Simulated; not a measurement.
The cost of calculations on Al2S3

Al2S3 has 5 atoms, and is taken here as neutral and with spin multiplicity 3, which need not be its ground state. A run at the CCSD(T)/def2-TZVPP level (210 basis functions) needed 58 s, on 4 threads of an Arm Neoverse V1, building on an earlier run.

Neighbour distances: Al–S 2.11 to 2.22 Å, Al–Al 2.57 Å. Single points, computed with an electronic-structure code. Settings: unrestricted; no search from other starts; started from an earlier run. Each one ran with 4 threads of an Arm Neoverse V1.

Method     Basis                       Energy (hartree)  Correlation energy (hartree)  Wall time  Notes
PBE-D4     def2-TZVP (185 functions)   −1678.81411       –                             6.5 s
r²SCAN-D4  def2-TZVP (185 functions)   −1679.45280       –                             18 s
HF         def2-TZVP (185 functions)   −1676.57681       –                             11 s
LC-ωPBE    def2-TZVP (185 functions)   −1679.01824       –                             13 s
PBE0-D4    def2-TZVP (185 functions)   −1678.93528       –                             13 s
MP2        def2-TZVP (185 functions)   −1677.14744       −0.57062                      4.2 s      25 frozen orbitals
CCSD(T)    def2-TZVPP (210 functions)  −1677.26520       −0.68798                      58 s       25 frozen orbitals

No ratio to PBE-D4/def2-TZVP is drawn for the higher levels, because of different settings or a start from an earlier run. The T1 diagnostic reaches 0.065, so coupled cluster is less dependable here than usual.

The CCSD(T)/def2-TZVPP run was launched with:
    dft run in.yaml --threads 4 --pin off --events-out ev --progress --plain --max-ram 4787MiB

Each time is the wall time of a single run on a shared host, where other jobs can slow it. The program was a development build of December 2026, and later builds may differ in speed. Results belong to these settings; their convergence is not shown here.
